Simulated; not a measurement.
# Rh3Pb at 2 levels of theory: results, times and hardware

The system is a crystal of composition Rh3Pb. A relaxation of cell and atoms at the r²SCAN level (4 atoms, 16×16×16 k mesh) needed 9.9 min, on 1 thread of an Arm Neoverse V2.

Starting cell: 4 atoms, space group I4/mmm, edges of 4.795 Å, angles of 129.7°, 129.7° and 73.9°, 15.91 Å³ per atom. Relaxations of cell and atoms, computed with an electronic-structure code. Settings: a 16×16×16 k mesh; no spin polarisation. Hardware for each run: 1 thread of an Arm Neoverse V2.

| Method | Basis | Relaxed volume (Å³/atom) | Gap (eV) | Wall time |
| --- | --- | --- | --- | --- |
| PBE | PAW, 420 eV | 16.21 | none | 4.3 min |
| r²SCAN | PAW, 500 eV | 15.78 | none | 9.9 min |

No cost ratio is given, since the runs differ in settings.

The r²SCAN run was launched with `dft run input.yaml --threads 1 --pin off --max-ram 3072MiB --backend cpu --events-out ev --progress --plain --runs-dir out`.

Each time is the wall time of a single run on a shared host, where other jobs can slow it. The program was a development build of December 2026, and later builds may differ in speed. Results belong to these settings; their convergence is not shown here.
